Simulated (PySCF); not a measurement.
# How long does PBE0 take for C10H11F?

C10H11F (SMILES Cc1cc(F)c2c(c1)CCC2) has 22 atoms, and is taken here as neutral and with spin multiplicity 1. An NMR calculation at the PBE0/pcSseg-1 level (242 basis functions) finished in 16 s in PySCF, on 2 threads of an AMD EPYC 9R45 (Zen 5). Every run below took under five minutes.

Neighbour distances: C–F 1.34 Å, C–C 1.39 to 1.54 Å, C–H 1.09 to 1.11 Å. NMR calculations, computed with PySCF 2.14.0 (with in-house routines). Settings: density fitting. Each run used 2 threads of an AMD EPYC 9R45 (Zen 5).
- PBE0 (pcSseg-1, 242 functions; also field gradients): 16 s; mean C shielding 88.7 ppm, mean H shielding 27.99 ppm, HOMO–LUMO gap 6.60 eV
- WP04 (pcSseg-2, 550 functions): 71 s; mean C shielding 71.9 ppm, mean H shielding 28.38 ppm, HOMO–LUMO gap 5.63 eV

No ratio is drawn from the two times, since the runs differ in settings.

Each time is the wall time of a single run on a host shared with other jobs, which makes it rough. The results hold for the settings shown, and need not be converged.
